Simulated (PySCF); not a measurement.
# What M06-L and ωB97X cost for CNdO

CNdO has 3 atoms, and is taken here with a charge of +3 and with spin multiplicity 1. A run at the ωB97X level (61 basis functions) finished in 1.8 s in PySCF, on 2 threads of an Arm Neoverse V1, building on an earlier run. Every run below took under ten seconds.

Neighbour distances: Nd–C 2.65 Å, C–O 1.11 Å. Single points with forces, run with PySCF 2.14.0. Settings: Nd lcecp-1-SVP with ECP49, C def2-SVP, O def2-SVP (61 functions); density fitting; 3 f electrons in the core, outside the multiplicity; started from an earlier run. Hardware for each run: 2 threads of an Arm Neoverse V1.
- M06-L: 1.9 s; energy −145.77067 hartree, HOMO–LUMO gap 5.40 eV
- ωB97X: 1.8 s; energy −145.74617 hartree, HOMO–LUMO gap 12.13 eV

No ratio is drawn from the two times, because of a start from an earlier run.

The ωB97X run was launched with `OMP_NUM_THREADS=2 python run.py`.

Each time is the wall time of a single run on a host shared with other jobs, which makes it rough. The results hold for the settings shown, and need not be converged.
